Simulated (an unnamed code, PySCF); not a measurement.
# The cost of calculations on CH7InOSi

CH7InOSi (SMILES [OH][InH][CH2][SiH3]) has 11 atoms, and is taken here as neutral and with spin multiplicity 1. A run at the CCSD(T)/def2-TZVPP level (252 basis functions) took 3.6 min in the unnamed code, on 4 threads of an Arm Neoverse V1.

Neighbour distances include: In–O 1.99 Å, In–C 2.15 Å, Si–C 1.86 Å, In–H 1.71 Å. Single points, computed with the unnamed code. Settings: core potential. Hardware for each run: 4 threads of an Arm Neoverse V1.

| Method | Basis | Energy (hartree) | Correlation energy (hartree) | HOMO–LUMO gap (eV) | Dipole (D) | Wall time | Notes |
| --- | --- | --- | --- | --- | --- | --- | --- |
| LDA | def2-TZVPP (252 functions) | −594.79423 | – | 4.44 | – | 1.5 s |  |
| revPBE-D4 | def2-TZVPP (252 functions) | −597.20264 | – | 4.59 | – | 2.4 s |  |
| B97M-V | def2-TZVPP (252 functions) | −597.13726 | – | 4.84 | – | 11 s |  |
| r²SCAN-D4 | def2-TZVPP (252 functions) | −597.21275 | – | 5.06 | 2.39 | 5.5 s | also forces |
| CAM-B3LYP-D4 | def2-TZVPP (252 functions) | −597.17238 | – | 8.57 | – | 4.0 s |  |
| HSE06-D4 | def2-TZVPP (252 functions) | −596.96387 | – | 5.73 | – | 3.8 s |  |
| PBE0-D4 | def2-TZVPP (252 functions) | −596.97874 | – | 6.48 | – | 3.5 s |  |
| B2PLYP | def2-TZVPP (252 functions) | −596.80412 | – | – | – | 6.5 s | 11 frozen orbitals |
| MP2 | def2-QZVPP (476 functions) | −596.10342 | −1.07758 | – | – | 23 s | 11 frozen orbitals |
| RPA@PBE | def2-TZVPP (252 functions) | −596.30809 | −1.36397 | – | – | 8.0 s | 11 frozen orbitals |
| CCSD(T) | def2-TZVPP (252 functions) | −595.91973 | −0.91046 | – | – | 3.6 min | 11 frozen orbitals |

With matching settings and hardware, B2PLYP/def2-TZVPP took about 4.3 times as long as LDA/def2-TZVPP, RPA@PBE/def2-TZVPP about 5.3 times and CCSD(T)/def2-TZVPP about 140 times. No ratio to LDA/def2-TZVPP is drawn for r²SCAN-D4/def2-TZVPP or MP2/def2-QZVPP, since the runs differ in settings.

Neighbour distances include: In–O 1.99 Å, In–C 2.15 Å, Si–C 1.86 Å, In–H 1.71 Å. Single points with forces, run with PySCF 2.14.0. Each one ran with 1 thread of an Intel Xeon at 2.5 GHz (Skylake/Cascade Lake).

| Method | Basis | Energy (hartree) | Correlation energy (hartree) | HOMO–LUMO gap (eV) | Dipole (D) | Notes |
| --- | --- | --- | --- | --- | --- | --- |
| BLYP | def2-SVP (107 functions) | −596.86694 | – | 4.38 | 2.10 | core potential |
| r²SCAN | STO-3G (53 functions) | −6087.13854 | – | 4.52 | 0.83 |  |
| HF | def2-SVP (107 functions) | −594.75257 | – | 11.92 | 2.82 | core potential |
| PBE0 | def2-SVP (107 functions) | −596.71457 | – | 6.51 | 2.35 | core potential |
| MP2 | 3-21G (76 functions) | −6118.60296 | −0.31003 | – | – | 25 frozen orbitals |

No ratio to BLYP/def2-SVP is drawn for r²SCAN/STO-3G, PBE0/def2-SVP or MP2/3-21G, because of different settings or possibly different loads on the hosts. A busy host probably lengthened the runs of r²SCAN/STO-3G, PBE0/def2-SVP and MP2/3-21G.

The CCSD(T)/def2-TZVPP run was launched with `dft run in.yaml --threads 4 --pin off --events-out ev --progress --plain --max-ram 10444MiB`.

Each time is the wall time of a single run on a host shared with other jobs, which makes it rough. The unnamed code was a development build of December 2026, and later builds may differ in speed. Unless noted, its times include a search for a lower state from other starts. Results belong to these settings; their convergence is not shown here.
